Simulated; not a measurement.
# The cost of calculations on Si10H13OCl3

Si10H13OCl3 has 27 atoms, and is taken here as neutral and with spin multiplicity 1. A run at the CCSD(T)/def2-SVP level (247 basis functions) needed 6.4 s, on one NVIDIA H100 GPU and 11 threads of an AMD EPYC 7R13 (Zen 3). Every run below took under ten seconds.

Neighbour distances: Si–Cl 2.03 to 2.05 Å, Si–Si 2.34 to 2.38 Å, Si–O 1.62 to 1.70 Å, Si–H 1.50 Å. Single points, computed with an electronic-structure code. Hardware for each run: one NVIDIA H100 GPU and 11 threads of an AMD EPYC 7R13 (Zen 3).

| Method | Basis | Energy (hartree) | Dipole (D) | Wall time | Notes |
| --- | --- | --- | --- | --- | --- |
| LDA | def2-TZVPP | −4342.47022 | 1.38 | 3.0 s | also forces |
| PBE-D4 | def2-TZVPP | −4356.98966 | 1.25 | 3.1 s | also forces |
| B97M-V | def2-TZVPP | −4357.98186 | 1.08 | 4.6 s | also forces |
| r²SCAN-D4 | def2-TZVPP | −4358.71349 | 1.32 | 3.6 s | also forces |
| B3LYP-D4 | def2-TZVPP | −4359.38595 | 1.29 | 3.9 s | also forces |
| PBE0-D4 | def2-TZVPP | −4357.38599 | 1.36 | 4.0 s | also forces |
| ωB97M-V | def2-TZVPP | −4358.76358 | 1.31 | 6.3 s | also forces |
| B2PLYP | def2-TZVPP | −4357.40358 | – | 5.0 s |  |
| MP2 | def2-TZVPP | −4352.72650 | – | 3.6 s |  |
| CCSD(T) | def2-SVP (247 functions) | −4350.90606 | – | 6.4 s |  |

No ratio to PBE-D4/def2-TZVPP is drawn for the higher levels, because of different settings or a GPU on a shared host.

Each time is the wall time of a single run on a host shared with other jobs, which makes it rough. Other jobs may have used the GPU too. The times of the program are those of a development build of December 2026. Unless noted, its times include a search for a lower state from other starts. Results belong to these settings; their convergence is not shown here.
